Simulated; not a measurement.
# Timings for SbSe5: PBE and r²SCAN

The system is a crystal of composition SbSe5. A run at the r²SCAN level (6 atoms, 6×6×6 k mesh) finished in 27 s, on 1 thread of an AMD EPYC 7R43 (Zen 3). Every run below took under five minutes.

Cell: 6 atoms, space group R-3m, edges of 5.645 Å, angles of 83.1°, 29.39 Å³ per atom. Single points with forces and stress, run with an electronic-structure code. Settings: a 6×6×6 k mesh; no spin polarisation. Each one ran with 1 thread of an AMD EPYC 7R43 (Zen 3).

| Method | Basis | Gap (eV) | Pressure (GPa) | Largest force (eV/Å) | Wall time | Notes |
| --- | --- | --- | --- | --- | --- | --- |
| PBE | PAW, 420 eV | none | 0.0 | 0.009 | 1.8 min | also bands on a path, DOS, Bader charges, populations and fields on a grid |
| r²SCAN | PAW, 500 eV | none | −1.4 | 0.033 | 27 s |  |

No cost ratio is given, since the runs differ in settings.

The r²SCAN run was launched with `dft run input.yaml --threads 1 --pin off --max-ram 2560MiB --backend cpu --events-out ev --progress --plain --runs-dir out`.

Times are wall-clock times, each measured once on a shared host, where other jobs can slow it. The times of the program are those of a development build of December 2026. The results hold for the settings shown, and need not be converged.
